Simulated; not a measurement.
# The cost of calculations on TaAsO4

The system is a crystal of composition TaAsO4. A relaxation of cell and atoms at the r²SCAN+rVV10 level (6 atoms, 6×6×4 k mesh) finished in 29 s, on 2 threads of an Arm Neoverse V2. Every run below took under ten minutes.

Starting cell: 6 atoms, space group P4/mmm, edges of 3.497, 3.497 and 5.056 Å, angles of 90°, 10.30 Å³ per atom. Relaxation of cell and atoms, run with an electronic-structure code. Further output: fields on a grid. Settings: plane waves to 500 eV with PAW; a 6×6×4 k mesh; no spin polarisation. r²SCAN+rVV10 took 29 s on 2 threads of an Arm Neoverse V2. Result: relaxed volume 10.33 Å³/atom, gap 0.74 eV.

Starting cell: 6 atoms, space group P1, edges of 3.468, 3.468 and 5.028 Å, angles of 90.9°, 90.2° and 88.7°, 10.08 Å³ per atom. Relaxation of cell and atoms, computed with an electronic-structure code. Settings: plane waves to 420 eV with PAW; a 6×6×4 k mesh; no spin polarisation. PBEsol took 7.5 min on 2 threads of an Arm Neoverse V2. Result: relaxed volume 14.11 Å³/atom, gap 2.42 eV.

The r²SCAN+rVV10 run was launched with `dft run input.yaml --threads 2 --pin off --max-ram 2211MiB --backend cpu --events-out ev --progress --plain --runs-dir out`.

Each time is the wall time of a single run on a host shared with other jobs, which makes it rough. The times of the program are those of a development build of December 2026. Gaps are read on the k mesh, which can miss the band edges. Results belong to these settings; their convergence is not shown here.
